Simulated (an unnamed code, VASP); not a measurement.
# Ba2GeSe4 at 2 levels of theory: results, times and hardware

The system is a crystal of composition Ba2GeSe4. A relaxation of cell and atoms at the r²SCAN+rVV10 level (7 atoms, 4×4×4 k mesh) finished in 94 s in the unnamed code, on 4 threads of an Arm Neoverse V1.

Starting cell: 7 atoms, space group I-4, edges of 6.441 Å, angles of 110.1°, 110.1° and 108.3°, 29.38 Å³ per atom. Relaxation of cell and atoms, run with the unnamed code. Settings: plane waves to 500 eV with PAW; a 4×4×4 k mesh; no spin polarisation. r²SCAN+rVV10 took 94 s on 4 threads of an Arm Neoverse V1. Result: relaxed volume 30.52 Å³/atom, gap 2.07 eV.

The cell is the same as at the start above. Single point with forces, stress and fields on a grid, computed with VASP 6.6.1. Settings: plane waves to 500 eV with PAW (Ba_sv, Ge_d, Se); a 6×6×6 k mesh; no spin polarisation; PBEsol, with 1 MPI rank on an Intel Xeon (Emerald Rapids). Result: gap 1.66 eV, pressure 0.5 GPa, largest force 0.055 eV/Å.

The r²SCAN+rVV10 run was launched with `dft run input.yaml --threads 4 --pin off --max-ram 4608MiB --backend cpu --events-out ev --progress --plain --runs-dir out`.

Each time is the wall time of a single run on a shared host, where other jobs can slow it. The times of the unnamed code are those of a development build of December 2026. Gaps are read on the k mesh, which can miss the band edges. The results hold for the settings shown, and need not be converged.
